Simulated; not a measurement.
# The cost of calculations on BSiN2H3

BSiN2H3 has 7 atoms, and is taken here as neutral and with spin multiplicity 1. A run at the r²SCAN-D4/def2-SVP level (75 basis functions) finished in 5.1 s, on 1 thread of an Intel Xeon at 2.5 GHz (Skylake/Cascade Lake). Every run below took under ten seconds.

Neighbour distances include: Si–N 1.65 to 1.74 Å, B–Si 2.14 Å, B–N 1.44 to 1.51 Å, Si–H 1.44 Å. Single points, run with an electronic-structure code. Each one ran with 1 thread of an Intel Xeon at 2.5 GHz (Skylake/Cascade Lake).
- r²SCAN-D4 (def2-SVP, 75 functions; no search from other starts): 5.1 s; energy −425.33207 hartree
- HF (STO-3G, 27 functions): 0.91 s; energy −419.14000 hartree

No ratio is drawn from the two times, since the runs differ in settings. A busy host probably lengthened the run of r²SCAN-D4/def2-SVP.

The r²SCAN-D4/def2-SVP run was launched with `dft run input.yaml --threads 1 --pin off --max-ram 2610MiB --events-out events.jsonl --progress --plain --runs-dir runs`.

Each time is the wall time of a single run on a host shared with other jobs, which makes it rough. The times of the program are those of a development build of December 2026. Unless noted, its times include a search for a lower state from other starts. Results belong to these settings; their convergence is not shown here.
